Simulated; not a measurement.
# What PBE and CCSD(T) cost for MgH2Te

MgH2Te has 4 atoms, and is taken here as neutral and with spin multiplicity 1. A run at the CCSD(T)/def2-TZVPP level (110 basis functions) needed 13 s, on 2 threads of an Arm Neoverse V1. Every run below took under a minute.

Neighbour distances: Mg–Te 2.44 Å, H–H 0.75 Å. No bond of normal length joins MgTe and H2, which come within 2.48 Å. Single points, computed with an electronic-structure code. Settings: def2-TZVPP (110 functions); core potential. Hardware for each run: 2 threads of an Arm Neoverse V1.
- PBE-D4: 1.2 s; energy −469.14984 hartree
- r²SCAN-D4: 2.7 s; energy −469.35776 hartree
- B3LYP-D4: 1.2 s; energy −469.40254 hartree
- PBE0-D4: 1.1 s; energy −469.18487 hartree, HOMO–LUMO gap 2.40 eV
- ωB97M-V: 4.7 s; energy −469.22787 hartree
- CCSD(T) (5 frozen orbitals): 13 s; energy −468.43711 hartree, correlation energy −0.68773 hartree

With matching settings and hardware, r²SCAN-D4 took about 2.2 times as long as PBE-D4, ωB97M-V about 3.9 times and CCSD(T) about 10 times.

The CCSD(T) run was launched with `dft run in.yaml --threads 2 --pin off --events-out ev --progress --plain --max-ram 4352MiB`.

Times are wall-clock times, each measured once on a shared host, where other jobs can slow it. The times of the program are those of a development build of December 2026. Unless noted, its times include a search for a lower state from other starts. Results belong to these settings; their convergence is not shown here.
